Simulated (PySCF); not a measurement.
# How long does PBE0 take for C5H7NO2?

C5H7NO2 (SMILES CCOC(=O)CC#N) has 15 atoms, and is taken here as neutral and with spin multiplicity 1. An NMR calculation at the PBE0/pcSseg-1 level (171 basis functions) needed 16 s in PySCF, on 1 thread of an Arm Neoverse V2. Every run below took under a minute.

Neighbour distances: C–O 1.20 to 1.43 Å, C–N 1.16 Å, C–C 1.45 to 1.52 Å, C–H 1.10 Å. NMR calculation, computed with PySCF 2.14.0 (with in-house routines). Settings: pcSseg-1 (171 functions); density fitting. PBE0 took 16 s on 1 thread of an Arm Neoverse V2. Result: mean C shielding 106.7 ppm, mean H shielding 28.64 ppm, HOMO–LUMO gap 8.29 eV.

The geometry is the same as above. Single point, computed with PySCF 2.14.0 (with in-house routines). Settings: ma-def2-SVP (179 functions); density fitting; continuum solvent, acetonitrile. ωB97X-D3(BJ) took 8.6 s on 1 thread of an Arm Neoverse V2. Result: energy −399.81237 hartree, HOMO–LUMO gap 12.76 eV, dipole 3.06 D.

Each time is the wall time of a single run on a host shared with other jobs, which makes it rough. Results belong to these settings; their convergence is not shown here.
